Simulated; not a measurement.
# In2H2O4 at 8 levels of theory: results, times and hardware

In2H2O4 has 8 atoms, and is taken here as neutral and with spin multiplicity 1. A run at the CCSD(T)/def2-SVP level (118 basis functions) needed 15 s, on 4 threads of an Intel Xeon Platinum 8259CL (Cascade Lake), building on an earlier run. Every run below took under a minute.

Neighbour distances: In–O 2.28 to 2.45 Å, O–O 1.47 to 1.48 Å, O–H 0.97 to 1.02 Å. Single points, computed with an electronic-structure code. Settings: no search from other starts. Each run used 4 threads of an Intel Xeon Platinum 8259CL (Cascade Lake).

| Method | Basis | Energy (hartree) | Correlation energy (hartree) | HOMO–LUMO gap (eV) | Dipole (D) | Wall time | Notes |
| --- | --- | --- | --- | --- | --- | --- | --- |
| PBE-D4 | def2-TZVP (236 functions) | −682.15905 | – | 2.94 | 2.63 | 3.1 s | core potential; started from an earlier run; also forces |
| r²SCAN-D4 | def2-TZVP (236 functions) | −682.43312 | – | 3.44 | – | 4.4 s | core potential; started from an earlier run |
| HF | STO-3G (76 functions) | −11662.18614 | – | 10.12 | – | 1.1 s |  |
| LC-ωPBE | def2-TZVP (236 functions) | −682.27673 | – | 9.07 | – | 3.6 s | core potential; started from an earlier run |
| PBE0-D4 | def2-TZVP (236 functions) | −682.11407 | – | 4.90 | – | 4.9 s | core potential; started from an earlier run |
| ωB97M-V | def2-TZVP (236 functions) | −682.24512 | – | 8.43 | – | 11 s | core potential; started from an earlier run |
| MP2 | def2-TZVP (236 functions) | −680.57209 | −1.52527 | – | – | 5.5 s | 12 frozen orbitals; core potential; started from an earlier run |
| CCSD(T) | def2-SVP (118 functions) | −679.64141 | −0.97382 | – | – | 15 s | 12 frozen orbitals; core potential; started from an earlier run |

No ratio to PBE-D4/def2-TZVP is drawn for the higher levels, since the runs differ in settings.

The CCSD(T)/def2-SVP run was launched with `dft run in.yaml --threads 4 --pin off --events-out ev --progress --plain --max-ram 4787MiB`.

Times are wall-clock times, each measured once on a host shared with other jobs, which makes it rough. The program was a development build of December 2026, and later builds may differ in speed. The results hold for the settings shown, and need not be converged.
